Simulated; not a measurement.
# C7H5 at 8 levels of theory: results, times and hardware

C7H5 has 12 atoms, and is taken here with a charge of +1 and with spin multiplicity 1. A run at the CCSD(T)/def2-TZVP level (247 basis functions) needed 6.5 min, on 4 threads of an Arm Neoverse V2, building on an earlier run. Every run below took under ten minutes.

Neighbour distances: C–C 1.23 to 1.40 Å, C–H 1.08 to 1.10 Å. Single points, run with an electronic-structure code. Settings: def2-TZVP (247 functions); no search from other starts; started from an earlier run. Hardware for each run: 4 threads of an Arm Neoverse V2.

| Method | Energy (hartree) | Correlation energy (hartree) | HOMO–LUMO gap (eV) | Wall time | Notes |
| --- | --- | --- | --- | --- | --- |
| BLYP-D4 | −269.32488 | – | 1.83 | 2.3 s |  |
| PBE-D4 | −269.04856 | – | 1.79 | 2.3 s | also forces |
| r²SCAN-D4 | −269.22634 | – | 2.06 | 3.6 s |  |
| B3LYP-D4 | −269.41244 | – | 3.26 | 3.0 s |  |
| BHLYP-D4 | −269.22451 | – | 5.22 | 2.8 s |  |
| PBE0-D4 | −269.05377 | – | 3.58 | 4.0 s |  |
| RPA@PBE | −269.23609 | −1.66086 | – | 5.5 s | 7 frozen orbitals |
| CCSD(T) | −268.76754 | −1.12216 | – | 6.5 min | 7 frozen orbitals |

No ratio to PBE-D4 is drawn for the higher levels, since the runs differ in settings.

The CCSD(T) run was launched with `dft run in.yaml --threads 4 --pin off --events-out ev --progress --plain --max-ram 4787MiB`.

Times are wall-clock times, each measured once on a host shared with other jobs, which makes it rough. The times of the program are those of a development build of December 2026. Results belong to these settings; their convergence is not shown here.
